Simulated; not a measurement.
# How long does CCSD(T) take for C4H10OSi?

C4H10OSi (SMILES OC1CCC1[SiH3]) has 16 atoms, and is taken here as neutral and with spin multiplicity 1. A run at the CCSD(T)/def2-SVP level (138 basis functions) finished in 90 s, on 2 threads of an AMD EPYC (Zen 3).

Neighbour distances include: Si–C 1.88 Å, C–O 1.40 Å, C–C 1.53 to 1.57 Å, Si–H 1.50 Å. Single points, run with an electronic-structure code. Hardware for each run: 2 threads of an AMD EPYC (Zen 3).

| Method | Basis | Energy (hartree) | Correlation energy (hartree) | Wall time | Notes |
| --- | --- | --- | --- | --- | --- |
| MP2 | def2-TZVPP (337 functions) | −522.19848 | −1.04915 | 45 s | 10 frozen orbitals |
| CCSD(T) | def2-SVP (138 functions) | −521.73069 | −0.94602 | 90 s | 10 frozen orbitals |

No cost ratio is given, since the runs differ in settings.

Another geometry was used too. Neighbour distances include: Si–C 1.90 Å, C–O 1.40 Å, C–C 1.53 to 1.55 Å, Si–H 1.46 Å. Single point, run with an electronic-structure code. Settings: def2-SVP (138 functions); no search from other starts. r²SCAN-D4 took 7.5 s on 2 threads of an AMD EPYC (Zen 3). Result: energy −522.69005 hartree, HOMO–LUMO gap 6.72 eV.

The CCSD(T)/def2-SVP run was launched with `dft run input.yaml --threads 2 --pin off --max-ram 5220MiB --events-out events.jsonl --progress --plain --runs-dir runs`.

Times are wall-clock times, each measured once on a host shared with other jobs, which makes it rough. The program was a development build of December 2026, and later builds may differ in speed. Unless noted, its times include a search for a lower state from other starts. Results belong to these settings; their convergence is not shown here.
